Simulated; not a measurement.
The cost of calculations on MgSc3

The system is a crystal of composition MgSc3. A run at the r²SCAN level (4 atoms, 12×12×12 k mesh) needed 10 min, on 2 threads of an Arm Neoverse N1.

Cell: 4 atoms, space group Imm2, edges of 3.263, 5.626 and 6.218 Å, angles of 116.9°, 105.2° and 90°, 24.32 Å³ per atom. Single points with forces, populations and fields on a grid, run with an electronic-structure code. Settings: plane waves to 500 eV with PAW; a 12×12×12 k mesh; spin-polarised. Each run used 2 threads of an Arm Neoverse N1.

Method  Gap (eV)  Pressure (GPa)  Largest force (eV/Å)  Net moment (μB)  Wall time  Notes
PBE     none      –               0.050                 0.00             9.7 min    started from an earlier run; also DOS
r²SCAN  none      0.3             0.033                 2.49             10 min     also stress and Bader charges

No ratio is drawn from the two times, since the runs differ in settings.

The r²SCAN run was launched with:
    dft run input.yaml --threads 2 --pin off --max-ram 4096MiB --backend cpu --events-out ev --progress --plain --runs-dir out

Times are wall-clock times, each measured once on a shared host, where other jobs can slow it. The program was a development build of December 2026, and later builds may differ in speed. With spin, its times can include a search for a lower state. The results hold for the settings shown, and need not be converged.
